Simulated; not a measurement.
# C2H5AlFGa at 2 levels of theory: results, times and hardware

C2H5AlFGa has 10 atoms, and is taken here as neutral and with spin multiplicity 1. A run at the r²SCAN-D4/def2-SVP level (117 basis functions) needed 2.1 s, on 2 threads of an Arm Neoverse V2. Every run below took under ten seconds.

Neighbour distances include: Ga–C 2.22 Å, Al–F 1.69 Å, Al–C 1.98 Å, C–C 1.56 Å. Single points, run with an electronic-structure code. Hardware for each run: 2 threads of an Arm Neoverse V2.

| Method | Basis | Energy (hartree) | Wall time | Notes |
| --- | --- | --- | --- | --- |
| r²SCAN-D4 | def2-SVP (117 functions) | −2345.80018 | 2.1 s | no search from other starts |
| HF | STO-3G (47 functions) | −2315.63497 | 1.3 s |  |

No ratio is drawn from the two times, since the runs differ in settings.

The r²SCAN-D4/def2-SVP run was launched with `dft run input.yaml --threads 2 --pin off --max-ram 4350MiB --events-out events.jsonl --progress --plain --runs-dir runs`.

Times are wall-clock times, each measured once on a shared host, where other jobs can slow it. The times of the program are those of a development build of December 2026. Unless noted, its times include a search for a lower state from other starts. Results belong to these settings; their convergence is not shown here.
